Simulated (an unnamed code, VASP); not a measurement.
# TiSe: results and run times by method

The system is a crystal of composition TiSe. A run at the r²SCAN+U level (6 atoms, 6×6×6 k mesh) took 22 min in VASP, with 1 MPI rank on an AMD EPYC 9R14 (Zen 4).

Starting cell: 6 atoms, space group P-62m, edges of 6.721, 6.721 and 3.653 Å, angles of 90°, 90° and 120°, 23.82 Å³ per atom. Relaxation of cell and atoms, run with the unnamed code. Further output: populations. Settings: plane waves to 420 eV with PAW; a 6×6×10 k mesh; spin-polarised; PBE+U (U = 4 eV on Ti). Result: relaxed volume 25.43 Å³/atom, gap 0.14 eV, net moment 2.00 μB.

Another cell: 6 atoms, space group P-62m, edges of 5.800, 5.800 and 3.350 Å, angles of 90°, 90° and 120°, 16.27 Å³ per atom. Single point with forces, stress and populations, computed with VASP 6.6.1. Settings: plane waves to 550 eV with PAW (Se, Ti_sv); a 6×6×6 k mesh; spin-polarised. r²SCAN+U (U = 4 eV on Ti) took 22 min with 1 MPI rank on an AMD EPYC 9R14 (Zen 4). Result: no gap, pressure 36.4 GPa, largest force 0.605 eV/Å.

The forces show that the atoms are well away from equilibrium. The time of r²SCAN+U includes a first step with PBE, which took 5.0 min.

Each step of the r²SCAN+U run was launched with `mpirun -np 1 vasp_std > vasp.out`.

Each time is the wall time of a single run on a host shared with other jobs, which makes it rough. The unnamed code was a development build of December 2026. Gaps are read on the k mesh, which can miss the band edges. Some runs may not have reached the lowest state. The results hold for the settings shown, and need not be converged.
